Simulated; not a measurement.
The cost of calculations on C2H9AlBN

C2H9AlBN has 14 atoms, and is taken here as neutral and with spin multiplicity 1. A run at the CCSD(T)/def2-TZVPP level (292 basis functions) needed 3.8 min, on 4 threads of an Arm Neoverse V1. Every run below took under five minutes.

Neighbour distances include: Al–N 2.27 Å, Al–C 1.98 Å, C–N 1.49 Å, B–N 1.41 Å. Single points, computed with an electronic-structure code. Hardware for each run: 4 threads of an Arm Neoverse V1.

Method     Basis                       Energy (hartree)  Correlation energy (hartree)  HOMO–LUMO gap (eV)  Dipole (D)  Wall time  Notes
PBE-D4     def2-TZVPP (292 functions)  −403.37679        –                             4.40                2.73        3.4 s      also forces
r²SCAN-D4  def2-TZVPP (292 functions)  −403.61153        –                             4.97                2.75        6.0 s      also forces
PBE0-D4    def2-TZVPP (292 functions)  −403.42925        –                             6.55                –           3.6 s
ωB97M-V    def2-TZVPP (292 functions)  −403.63328        –                             10.62               2.71        14 s       also forces
ωB97X-V    def2-TZVPP (292 functions)  −403.65698        –                             11.03               –           9.0 s
B2PLYP     def2-TZVPP (292 functions)  −403.47020        –                             –                   –           7.0 s      9 frozen orbitals
MP2        def2-QZVPP (568 functions)  −402.92546        −0.80188                      –                   –           34 s       9 frozen orbitals
CCSD(T)    def2-TZVPP (292 functions)  −402.94765        −0.83903                      –                   –           3.8 min    9 frozen orbitals

With matching settings and hardware, r²SCAN-D4/def2-TZVPP took about 1.8 times as long as PBE-D4/def2-TZVPP, and ωB97M-V/def2-TZVPP about 4.1 times. No ratio to PBE-D4/def2-TZVPP is drawn for the other higher levels, since the runs differ in settings.

The CCSD(T)/def2-TZVPP run was launched with:
    dft run in.yaml --threads 4 --pin off --events-out ev --progress --plain --max-ram 10444MiB

Each time is the wall time of a single run on a host shared with other jobs, which makes it rough. The times of the program are those of a development build of December 2026. Unless noted, its times include a search for a lower state from other starts. The results hold for the settings shown, and need not be converged.
